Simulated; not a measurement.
# The cost of calculations on SrGeTeO6

The system is a crystal of composition SrGeTeO6. A run at the r²SCAN level (9 atoms, 6×6×6 k mesh) needed 2.8 min, on 1 thread of an Arm Neoverse V1, building on an earlier run.

Starting cell: 9 atoms, space group P312, edges of 5.142, 5.142 and 5.485 Å, angles of 90°, 90° and 60°, 13.95 Å³ per atom. Relaxation of cell and atoms, run with an electronic-structure code. Further output: DOS, Bader charges, populations and fields on a grid. Settings: plane waves to 420 eV with PAW; a 6×6×5 k mesh; no spin polarisation; started from an earlier run. PBE took 2.0 min on 2 threads of an Arm Neoverse V1. Result: relaxed volume 14.00 Å³/atom, gap 2.99 eV.

Another cell: 9 atoms, space group P312, edges of 5.114, 5.114 and 5.456 Å, angles of 90°, 90° and 60°, 13.73 Å³ per atom. Single point with forces, stress, bands on a path, DOS, Bader charges, populations and fields on a grid, run with an electronic-structure code. Settings: plane waves to 500 eV with PAW; a 6×6×6 k mesh; no spin polarisation; started from an earlier run. r²SCAN took 2.8 min on 1 thread of an Arm Neoverse V1. Result: gap 3.86 eV, pressure 0.8 GPa, largest force 0.913 eV/Å.

The forces show that the atoms are well away from equilibrium.

The r²SCAN run was launched with `dft run input.yaml --threads 1 --pin off --max-ram 2560MiB --backend cpu --events-out ev --progress --plain --runs-dir out`.

Times are wall-clock times, each measured once on a shared host, where other jobs can slow it. The program was a development build of December 2026, and later builds may differ in speed. Gaps are read on the k mesh, which can miss the band edges. The results hold for the settings shown, and need not be converged.
